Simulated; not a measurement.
# Cd12H32Se12 at 4 levels of theory: results, times and hardware

Cd12H32Se12 has 56 atoms, and is taken here as neutral and with spin multiplicity 1. A run at the MP2/def2-SVP level (916 basis functions) finished in 38 s, on one NVIDIA H100 GPU and 11 threads of an AMD EPYC 7R13 (Zen 3), building on an earlier run. Every run below took under a minute.

Neighbour distances include: Cd–Cd 3.49 Å, Cd–Se 2.46 to 3.25 Å, Cd–H 1.69 to 1.89 Å, Se–H 1.49 to 1.50 Å. No bond of normal length joins its 5 pieces, which come within 2.36 Å. Single points, computed with an electronic-structure code. Settings: no search from other starts; core potential; started from an earlier run. Each run used one NVIDIA H100 GPU and 11 threads of an AMD EPYC 7R13 (Zen 3).
- PBE-D4 (def2-TZVP, 1248 functions; density fitting): 20 s; energy −30847.17267 hartree, HOMO–LUMO gap 2.60 eV
- r²SCAN-D4 (def2-SVP, 916 functions; density fitting; also forces): 16 s; energy −30848.09891 hartree, HOMO–LUMO gap 2.96 eV, dipole 6.33 D
- PBE0-D4 (def2-TZVP, 1248 functions; density fitting): 27 s; energy −30848.01163 hartree, HOMO–LUMO gap 4.35 eV
- MP2 (def2-SVP, 916 functions; 108 frozen orbitals): 38 s; energy −30823.09031 hartree, correlation energy −7.74959 hartree

No ratio to PBE-D4/def2-TZVP is drawn for r²SCAN-D4/def2-SVP, PBE0-D4/def2-TZVP or MP2/def2-SVP, because of different settings or a start from an earlier run.

The MP2/def2-SVP run was launched with `dft run in.yaml --threads 11 --pin off --events-out ev --progress --plain --max-ram 174080MiB --backend cuda --devices 0, --max-vram 75GiB`.

Each time is the wall time of a single run on a host shared with other jobs, which makes it rough. The program was a development build of December 2026, and later builds may differ in speed. Results belong to these settings; their convergence is not shown here.
